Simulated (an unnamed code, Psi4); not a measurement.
# The cost of calculations on InSiH4

InSiH4 has 6 atoms, and is taken here as neutral and with spin multiplicity 2.

Neighbour distances: In–Si 2.52 Å, In–H 1.73 Å, Si–H 1.49 Å. Single points, computed with the unnamed code. Settings: def2-TZVP (111 functions); unrestricted; core potential. Hardware for each run: 1 thread of an AMD EPYC 9R45 (Zen 5).

| Method | Energy (hartree) | Correlation energy (hartree) | Wall time | Notes |
| --- | --- | --- | --- | --- |
| PBE | −481.81184 | – | 1.6 s |  |
| r²SCAN | −482.01219 | – | 3.6 s |  |
| HF | −480.42145 | – | 0.88 s |  |
| B3LYP | −482.06346 | – | 1.9 s |  |
| PBE0-D4 | −481.84683 | – | 1.8 s |  |
| ωB97M-V | −481.87555 | – | 7.2 s |  |
| MP2 | −480.80939 | −0.38793 | 1.3 s | 9 frozen orbitals |

No ratio to PBE is drawn for the higher levels, because of searches for a lower state.

Another geometry was used too. Neighbour distances: In–Si 2.57 Å, In–H 1.73 Å, Si–H 1.49 Å. Single point, computed with Psi4 1.11. Settings: def2-SVP (64 functions); unrestricted; core potential; CCSD(T) (9 frozen orbitals). Result: energy −480.53427 hartree, correlation energy −0.22259 hartree.

The CCSD(T)/def2-SVP run was launched with `psi4 -i h4insi.inp -o h4insi.out -n 1`.

Times are wall-clock times, each measured once on a host shared with other jobs, which makes it rough. The unnamed code was a development build of December 2026, and later builds may differ in speed. Unless noted, its times include a search for a lower state from other starts. Results belong to these settings; their convergence is not shown here.
